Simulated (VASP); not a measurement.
# The cost of calculations on AuSbSe

The system is a crystal of composition AuSbSe. A run at the HSE06 level (6 atoms, 2×2×2 k mesh) took 8.0 min in VASP, with 1 MPI rank on an AMD EPYC (Zen 5). Every run below took under ten minutes.

Cell: 6 atoms, space group Cmcm, edges of 5.101, 5.101 and 6.405 Å, angles of 90°, 90° and 101.7°, 27.20 Å³ per atom. Single points with forces and stress, run with VASP 6.6.1. Settings: no spin polarisation. Each one ran with 1 MPI rank on an AMD EPYC (Zen 5).
- PBE (plane waves to 500 eV with PAW (Au, Sb, Se); 4×4×3 mesh): 43 s; no gap, pressure 4.4 GPa, largest force 3.164 eV/Å
- HSE06 (plane waves to 400 eV with PAW (Au, Sb, Se); 2×2×2 mesh): 8.0 min; no gap, pressure 2.8 GPa, largest force 3.079 eV/Å

No ratio is drawn from the two times, since the runs differ in settings. The forces show that the atoms are well away from equilibrium. The time of HSE06 includes a first step with PBE, which took 16 s.

Each step of the HSE06 run was launched with `mpirun -np 1 vasp_std > vasp.out`.

Each time is the wall time of a single run on a host shared with other jobs, which makes it rough. The 2×2×2 mesh is coarse, and a denser one would cost more. Results belong to these settings; their convergence is not shown here.
